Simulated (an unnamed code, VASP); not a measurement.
What PBE and r²SCAN cost for BaAu2S2

The system is a crystal of composition BaAu2S2. A run at the r²SCAN level (10 atoms, 3×3×3 k mesh) took 5.6 min in VASP, with 1 MPI rank on an Intel Xeon Platinum 8375C (Ice Lake).

Starting cell: 10 atoms, space group I4_1/amd, edges of 7.829 Å, angles of 131.8°, 131.8° and 70.5°, 26.10 Å³ per atom. Relaxation of cell and atoms, run with the unnamed code. Settings: plane waves to 420 eV with PAW; a 6×6×6 k mesh; no spin polarisation; PBE. Result: relaxed volume 27.73 Å³/atom, gap 1.68 eV.

Another cell: 10 atoms, space group I4_1/amd, edges of 6.334, 6.334 and 7.761 Å, angles of 65.9°, 65.9° and 90°, 25.43 Å³ per atom. Single point with forces, stress and fields on a grid, computed with VASP 6.6.1. Settings: plane waves to 550 eV with PAW (Au, Ba_sv, S); a 3×3×3 k mesh; no spin polarisation. r²SCAN took 5.6 min with 1 MPI rank on an Intel Xeon Platinum 8375C (Ice Lake). Result: gap 1.96 eV, pressure 3.7 GPa, largest force 0.233 eV/Å.

The time of r²SCAN includes a first step with PBE, which took 97 s.

Each step of the r²SCAN run was launched with:
    mpirun -np 1 vasp_std > vasp.out

Each time is the wall time of a single run on a shared host, where other jobs can slow it. The unnamed code was a development build of December 2026. Gaps are read on the k mesh, which can miss the band edges. The results hold for the settings shown, and need not be converged.
